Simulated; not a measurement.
# Ga9As9H24 at 2 levels of theory: results, times and hardware

Ga9As9H24 has 42 atoms, and is taken here with a charge of −1 and with spin multiplicity 2. A run at the PBE0-D4/def2-TZVP level (1008 basis functions) finished in 24 s, on one NVIDIA H100 GPU and 11 threads of an AMD EPYC 7R13 (Zen 3). Every run below took under a minute.

Neighbour distances: Ga–As 2.47 to 2.56 Å, As–H 1.53 Å, Ga–H 1.58 Å. Single points, run with an electronic-structure code. Settings: def2-TZVP (1008 functions); unrestricted; no search from other starts; density fitting. Hardware for each run: one NVIDIA H100 GPU and 11 threads of an AMD EPYC 7R13 (Zen 3).

| Method | Energy (hartree) | Wall time | Notes |
| --- | --- | --- | --- |
| PBE-D4 | −37455.92805 | 12 s | started from an earlier run |
| PBE0-D4 | −37456.89421 | 24 s |  |

No ratio is drawn from the two times, since the runs differ in settings. The highest filled level lies above zero in at least one run, where the extra charge is then held only by the finite basis.

The PBE0-D4 run was launched with `dft run in.yaml --threads 11 --pin off --events-out ev --progress --plain --max-ram 174080MiB --backend cuda --devices 0, --max-vram 75GiB`.

Times are wall-clock times, each measured once on a host shared with other jobs, which makes it rough. The program was a development build of December 2026, and later builds may differ in speed. The results hold for the settings shown, and need not be converged.
